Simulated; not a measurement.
# C2H3Te at 6 levels of theory: results, times and hardware

C2H3Te has 6 atoms, and is taken here with a charge of −1 and with spin multiplicity 1. A run at the CCSD(T)/def2-TZVPPD level (184 basis functions) took 74 s, on 2 threads of an Arm Neoverse V2.

Neighbour distances: C–C 1.20 Å, Te–H 1.67 Å, C–H 1.06 to 1.09 Å. No bond of normal length joins C2H2 and HTe, which come within 2.86 Å. Single points, computed with an electronic-structure code. Settings: def2-TZVPPD (184 functions); core potential. Each one ran with 2 threads of an Arm Neoverse V2.
- PBE-D4: 1.6 s; energy −345.93211 hartree
- r²SCAN-D4: 3.2 s; energy −346.09751 hartree
- B3LYP-D4: 2.8 s; energy −346.15156 hartree
- PBE0-D4: 2.5 s; energy −345.95553 hartree, HOMO–LUMO gap 3.78 eV
- ωB97M-V: 9.5 s; energy −345.97900 hartree
- CCSD(T) (6 frozen orbitals): 74 s; energy −345.29598 hartree, correlation energy −0.81518 hartree

On like hardware and at like settings, r²SCAN-D4 took about 2.0 times as long as PBE-D4, ωB97M-V about 5.9 times and CCSD(T) about 46 times.

The CCSD(T) run was launched with `dft run in.yaml --threads 2 --pin off --events-out ev --progress --plain --max-ram 4352MiB`.

Each time is the wall time of a single run on a shared host, where other jobs can slow it. The program was a development build of December 2026, and later builds may differ in speed. Unless noted, its times include a search for a lower state from other starts. Results belong to these settings; their convergence is not shown here.
